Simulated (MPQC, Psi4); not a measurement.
The cost of calculations on CClF

CClF has 3 atoms, and is taken here with a charge of +1 and with spin multiplicity 2. A run at the HF-3c/MINIX level (24 basis functions) took 4.8 s in Psi4, on 1 thread of an AMD EPYC 7B13 (Zen 3). Every run below took under five minutes.

Neighbour distances: C–Cl 1.64 Å, C–F 1.33 Å. Single point, run with Psi4 1.11. Settings: MINIX (24 functions); unrestricted. HF-3c took 4.8 s on 1 thread of an AMD EPYC 7B13 (Zen 3). Result: energy −593.29155 hartree.

The geometry is the same as above. Single point, run with MPQC 2.3.1. Settings: pcseg-2 (94 functions); unrestricted; started from an earlier run. HF took 83 s on 1 thread of an Intel Xeon at 2.5 GHz (Skylake/Cascade Lake). Result: energy −596.41427 hartree.

The HF-3c/MINIX run was launched with:
    python calc.py

Each time is the wall time of a single run on a shared host, where other jobs can slow it. Results belong to these settings; their convergence is not shown here.
